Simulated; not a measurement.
# The cost of calculations on CH10SeSi3

CH10SeSi3 (SMILES [SiH3][SiH2]C[Se][SiH3]) has 15 atoms, and is taken here as neutral and with spin multiplicity 1. A run at the CCSD(T)/def2-SVP level (150 basis functions) needed 38 s, on 2 threads of an Intel Xeon at 2.7 GHz.

Neighbour distances include: Si–Se 2.30 Å, C–Se 1.99 Å, Si–Si 2.35 Å, Si–C 1.90 Å. Single points, computed with an electronic-structure code. Hardware for each run: 2 threads of an Intel Xeon at 2.7 GHz.
- MP2 (def2-TZVPP, 345 functions; 25 frozen orbitals): 23 s; energy −3311.22306 hartree, correlation energy −0.83624 hartree
- CCSD(T) (def2-SVP, 150 functions; 25 frozen orbitals): 38 s; energy −3310.52619 hartree, correlation energy −0.78964 hartree

No ratio is drawn from the two times, since the runs differ in settings.

Another geometry was used too. Neighbour distances include: Si–Se 2.27 Å, C–Se 1.98 Å, Si–Si 2.31 Å, Si–C 1.91 Å. Single point, run with an electronic-structure code. Settings: def2-SVP (150 functions); no search from other starts. r²SCAN-D4 took 3.3 s on 2 threads of an Intel Xeon at 2.7 GHz. Result: energy −3313.44572 hartree.

The CCSD(T)/def2-SVP run was launched with `dft run input.yaml --threads 2 --pin off --max-ram 5220MiB --events-out events.jsonl --progress --plain --runs-dir runs`.

Times are wall-clock times, each measured once on a shared host, where other jobs can slow it. The times of the program are those of a development build of December 2026. Unless noted, its times include a search for a lower state from other starts. The results hold for the settings shown, and need not be converged.
